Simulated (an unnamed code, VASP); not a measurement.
# The cost of calculations on Sn

The system is a crystal of composition Sn. A relaxation of cell and atoms at the B3LYP level (1 atom, 5×5×5 k mesh) took 23 s in the unnamed code, on one NVIDIA H100 GPU and 2 threads of an AMD EPYC 7R13 (Zen 3).

Starting cell: 1 atom, space group Im-3m, edges of 3.282 Å, angles of 109.5°, 27.20 Å³ per atom. Relaxations of cell and atoms, computed with the unnamed code. Settings: no spin polarisation.

| Method | Basis | k mesh | Relaxed volume (Å³/atom) | Gap (eV) | Wall time | Hardware | Notes |
| --- | --- | --- | --- | --- | --- | --- | --- |
| LDA | PAW, 420 eV | 10×10×10 | 25.33 | none | 2.1 s | 2 threads, Arm Neoverse V2 | also fields on a grid |
| PBE | PAW, 420 eV | 10×10×10 | 27.58 | none | 1.6 s | 2 threads, Arm Neoverse V2 | also fields on a grid |
| r²SCAN | PAW, 500 eV | 10×10×10 | 26.76 | none | 3.4 s | 2 threads, Arm Neoverse V2 |  |
| HF | PAW, 420 eV | 5×5×5 | 33.40 | none | 63 s | 2 threads, Intel Xeon Platinum 8259CL (Cascade Lake) |  |
| B3LYP | PAW, 420 eV | 5×5×5 | 31.86 | none | 23 s | 1 × NVIDIA H100 + 2 threads, AMD EPYC 7R13 (Zen 3) | also fields on a grid |
| HSE06 | PAW, 420 eV | 5×5×5 | 29.62 | none | 32 s | 1 × NVIDIA H100 + 2 threads, AMD EPYC 7R13 (Zen 3) |  |
| PBE0 | PAW, 420 eV | 5×5×5 | 28.27 | none | 15 s | 2 threads, Arm Neoverse V2 |  |

No ratio to PBE is drawn for the higher levels, since the runs differ in hardware or settings.

The cell is the same as at the start above. Single points, run with VASP 6.6.1. Settings: plane waves to 520 eV with PAW (Sn_d); no spin polarisation.

| Method | k mesh | Gap (eV) | Pressure (GPa) | Hardware | Notes |
| --- | --- | --- | --- | --- | --- |
| PBE-D3(BJ) | 20×20×20 | none | −1.6 | 1 MPI rank, Intel Xeon 6975P-C (Granite Rapids) |  |
| r²SCAN | 20×20×20 | none | −0.6 | 1 MPI rank, Intel Xeon 6975P-C (Granite Rapids) |  |
| HF | 5×5×5 | none | 7.4 | 1 MPI rank, Intel Xeon Platinum 8488C (Sapphire Rapids) | also fields on a grid |
| HSE06 | 6×6×6 | none | −0.8 | 1 MPI rank, Intel Xeon Platinum 8259CL (Cascade Lake) | also fields on a grid |

Each step of the HSE06 (VASP) run was launched with `mpirun -np 1 vasp_std > vasp.out`.

Each time is the wall time of a single run on a host shared with other jobs, which makes it rough. Other jobs may have used the GPU too. The times of the unnamed code are those of a development build of December 2026. The 5×5×5 mesh is coarse, and a denser one would cost more. Results belong to these settings; their convergence is not shown here.
